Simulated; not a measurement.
# How long does RPA@PBE take for Mn5?

Mn5 has 5 atoms, and is taken here with a charge of −1 and with spin multiplicity 21, which need not be its ground state. A run at the RPA@PBE/def2-TZVPD level (240 basis functions) finished in 26 s, on 4 threads of an AMD EPYC 7R43 (Zen 3), building on an earlier run. Every run below took under five minutes.

Neighbour distances: Mn–Mn 2.28 to 2.74 Å. Single points, computed with an electronic-structure code. Settings: def2-TZVPD (240 functions); unrestricted; no search from other starts; started from an earlier run. Each run used 4 threads of an AMD EPYC 7R43 (Zen 3).

| Method | Energy (hartree) | Correlation energy (hartree) | Wall time | Notes |
| --- | --- | --- | --- | --- |
| PBE-D4 | −5753.91393 | – | 21 s | also forces |
| B97M-V | −5753.69028 | – | 3.2 min |  |
| r²SCAN-D4 | −5754.94969 | – | 1.8 min |  |
| B3LYP-D4 | −5755.13738 | – | 68 s |  |
| PBE0-D4 | −5753.92139 | – | 62 s |  |
| MP2 | −5750.87436 | −1.95982 | 2.2 min | 25 frozen orbitals |
| RPA@PBE | −5751.76332 | −3.53442 | 26 s | 25 frozen orbitals |

No ratio to PBE-D4 is drawn for the higher levels, since the runs differ in settings. The highest filled level lies above zero in at least one run, where the extra charge is then held only by the finite basis. ⟨S²⟩ of the unrestricted determinant reaches 113.91, against 110.00 for a pure spin state.

The RPA@PBE run was launched with `dft run in.yaml --threads 4 --pin off --events-out ev --progress --plain --max-ram 4787MiB`.

Each time is the wall time of a single run on a host shared with other jobs, which makes it rough. The times of the program are those of a development build of December 2026. Results belong to these settings; their convergence is not shown here.
